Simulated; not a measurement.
# Timings for C2H8FGaOSi: PBE, CCSD(T) and more

C2H8FGaOSi has 14 atoms, and is taken here with a charge of +1 and with spin multiplicity 2. A run at the CCSD(T)/def2-TZVPP level (326 basis functions) finished in 4.9 min, on one NVIDIA H100 GPU and 1 thread of an AMD EPYC 7R13 (Zen 3). Every run below took under ten minutes.

Neighbour distances include: Ga–F 1.76 Å, Ga–O 1.77 Å, Ga–C 1.95 Å, Si–O 1.66 Å. The geometry need not be a minimum. Single points, computed with an electronic-structure code. Settings: unrestricted. Each one ran with one NVIDIA H100 GPU and 1 thread of an AMD EPYC 7R13 (Zen 3).

| Method | Basis | Energy (hartree) | Correlation energy (hartree) | Wall time | Notes |
| --- | --- | --- | --- | --- | --- |
| PBE | def2-TZVP (257 functions) | −2469.57692 | – | 9.0 s |  |
| r²SCAN | def2-TZVP (257 functions) | −2470.14363 | – | 18 s |  |
| B3LYP | def2-TZVP (257 functions) | −2470.37737 | – | 16 s |  |
| PBE0 | def2-TZVP (257 functions) | −2469.64007 | – | 21 s |  |
| ωB97M-V | def2-TZVP (257 functions) | −2470.05088 | – | 42 s |  |
| B2PLYP | def2-TZVP (257 functions) | −2469.56095 | – | 26 s | 23 frozen orbitals |
| MP2 | def2-QZVPP (627 functions) | −2467.87805 | −1.05430 | 42 s | 23 frozen orbitals |
| CCSD(T) | def2-TZVPP (326 functions) | −2467.85235 | −1.09887 | 4.9 min | 23 frozen orbitals |

No ratio to PBE/def2-TZVP is drawn for the higher levels, because of different settings or searches for a lower state. A busy host probably lengthened the runs of ωB97M-V/def2-TZVP and B2PLYP/def2-TZVP.

The CCSD(T)/def2-TZVPP run was launched with `dft run in.yaml --threads 1 --pin off --events-out ev --progress --plain --max-ram 16896MiB --backend cuda --devices 0, --max-vram 18GiB`.

Each time is the wall time of a single run on a shared host, where other jobs can slow it. Other jobs may have used the GPU too. The times of the program are those of a development build of December 2026. Unless noted, its times include a search for a lower state from other starts. Results belong to these settings; their convergence is not shown here.
